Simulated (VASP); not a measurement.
# Timings for Zn2B3: PBE and r²SCAN

The system is a crystal of composition Zn2B3. A run at the r²SCAN level (10 atoms, 6×6×10 k mesh) finished in 20 min in VASP, with 1 MPI rank on an AMD EPYC (Zen 5).

Cell: 10 atoms, space group Pmmn, edges of 4.787, 6.751 and 3.571 Å, angles of 90°, 11.54 Å³ per atom. Single points with forces and stress, computed with VASP 6.6.1. Settings: a 6×6×10 k mesh; no spin polarisation.
- PBE (plane waves to 500 eV with PAW (B, Zn)): 4.4 min with 1 MPI rank on an Intel Xeon; no gap, pressure 0.3 GPa, largest force 0.011 eV/Å
- r²SCAN (plane waves to 550 eV with PAW (B, Zn); also fields on a grid): 20 min with 1 MPI rank on an AMD EPYC (Zen 5); no gap, pressure −2.2 GPa, largest force 0.064 eV/Å

No ratio is drawn from the two times, since the runs differ in hardware and settings. The time of r²SCAN includes a first step with PBE, which took 4.8 min.

Each step of the r²SCAN run was launched with `mpirun -np 1 vasp_std > vasp.out`.

Times are wall-clock times, each measured once on a host shared with other jobs, which makes it rough. The results hold for the settings shown, and need not be converged.
